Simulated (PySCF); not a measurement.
# CH11B2P3 at 3 levels of theory: results, times and hardware

CH11B2P3 has 17 atoms, and is taken here as neutral and with spin multiplicity 1. An NMR calculation at the PBE0/pcSseg-1 level (178 basis functions) needed 33 s in PySCF, on 1 thread of an Arm Neoverse V2.

Neighbour distances include: P–P 2.67 Å, B–P 1.96 to 1.98 Å, B–C 1.61 Å, P–H 1.39 Å. NMR calculations with field gradients, run with PySCF 2.14.0 (with in-house routines). Settings: density fitting. Hardware for each run: 1 thread of an Arm Neoverse V2.
- BLYP (pcSseg-1, 178 functions; also a triplet excitation): 33 s; mean C shielding 171.8 ppm, mean H shielding 29.50 ppm, HOMO–LUMO gap 4.31 eV
- OLYP (6-311G**, 198 functions; continuum solvent, chloroform; also a triplet excitation): 49 s; mean C shielding 182.2 ppm, mean H shielding 29.64 ppm, HOMO–LUMO gap 4.73 eV
- PBE0 (pcSseg-1, 178 functions; also fields on a grid): 33 s; mean C shielding 182.0 ppm, mean H shielding 29.44 ppm, HOMO–LUMO gap 6.28 eV

No ratio to BLYP/pcSseg-1 is drawn for PBE0/pcSseg-1, since the runs differ in settings.

Times are wall-clock times, each measured once on a host shared with other jobs, which makes it rough. Results belong to these settings; their convergence is not shown here.
